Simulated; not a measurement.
# Timings for C4H5FSSi: r²SCAN, CCSD(T) and more

C4H5FSSi (SMILES Fc1cscc1[SiH3]) has 12 atoms, and is taken here as neutral and with spin multiplicity 1. A run at the CCSD(T)/def2-SVP level (131 basis functions) needed 62 s, on 2 threads of an Intel Xeon at 2.5 GHz (Skylake/Cascade Lake). Every run below took under five minutes.

Neighbour distances include: C–S 1.73 Å, Si–C 1.87 Å, C–F 1.34 Å, C–C 1.37 to 1.43 Å. Single points, run with an electronic-structure code. Each one ran with 2 threads of an Intel Xeon at 2.5 GHz (Skylake/Cascade Lake).
- MP2 (def2-TZVPP, 309 functions; 15 frozen orbitals): 46 s; energy −941.55439 hartree, correlation energy −1.17476 hartree
- CCSD(T) (def2-SVP, 131 functions; 15 frozen orbitals): 62 s; energy −940.86079 hartree, correlation energy −1.02049 hartree

No cost ratio is given, since the runs differ in settings.

Another geometry was used too. Neighbour distances include: C–S 1.72 Å, Si–C 1.88 Å, C–F 1.34 Å, C–C 1.36 to 1.42 Å. Single point, run with an electronic-structure code. Settings: def2-SVP (131 functions); no search from other starts. r²SCAN-D4 took 7.0 s on 2 threads of an Intel Xeon at 2.5 GHz (Skylake/Cascade Lake). Result: energy −942.34760 hartree, HOMO–LUMO gap 4.73 eV.

The CCSD(T)/def2-SVP run was launched with `dft run input.yaml --threads 2 --pin off --max-ram 5220MiB --events-out events.jsonl --progress --plain --runs-dir runs`.

Times are wall-clock times, each measured once on a shared host, where other jobs can slow it. The times of the program are those of a development build of December 2026. Unless noted, its times include a search for a lower state from other starts. The results hold for the settings shown, and need not be converged.
